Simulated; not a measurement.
# Hf7SiO16: results and run times by method

The system is a periodic cell of composition Hf7SiO16. A relaxation of cell and atoms at the r²SCAN level (24 atoms, 2×4×4 k mesh) needed 6.7 min, on 8 threads of an Arm Neoverse V2.

Starting cell: 24 atoms, space group P1, edges of 10.188, 5.151 and 5.276 Å, angles of 90°, 99.6° and 90°, 11.38 Å³ per atom. Relaxations of cell and atoms, run with an electronic-structure code. Settings: a 2×4×4 k mesh; no spin polarisation.
- PBE (plane waves to 420 eV with PAW (an earlier set)): 2.2 min on 10 threads of an Intel Xeon at 2.3 GHz; relaxed volume 11.58 Å³/atom, gap 4.21 eV
- PBEsol (plane waves to 420 eV with PAW (an earlier set)): 2.1 min on 10 threads of an Intel Xeon at 2.3 GHz; relaxed volume 11.16 Å³/atom, gap 4.10 eV
- r²SCAN (plane waves to 500 eV with PAW (an earlier set)): 6.7 min on 8 threads of an Arm Neoverse V2; relaxed volume 11.26 Å³/atom, gap 4.82 eV

No ratio to PBE is drawn for r²SCAN, since the runs differ in hardware and settings.

The r²SCAN run was launched with `dft run input.yaml --threads 8 --pin off --max-ram 24576MiB --backend cpu --events-out ev --progress --plain --runs-dir out`.

Times are wall-clock times, each measured once on a host shared with other jobs, which makes it rough. The times of the program are those of a development build of December 2026. Gaps are read on the k mesh, which can miss the band edges. The results hold for the settings shown, and need not be converged.
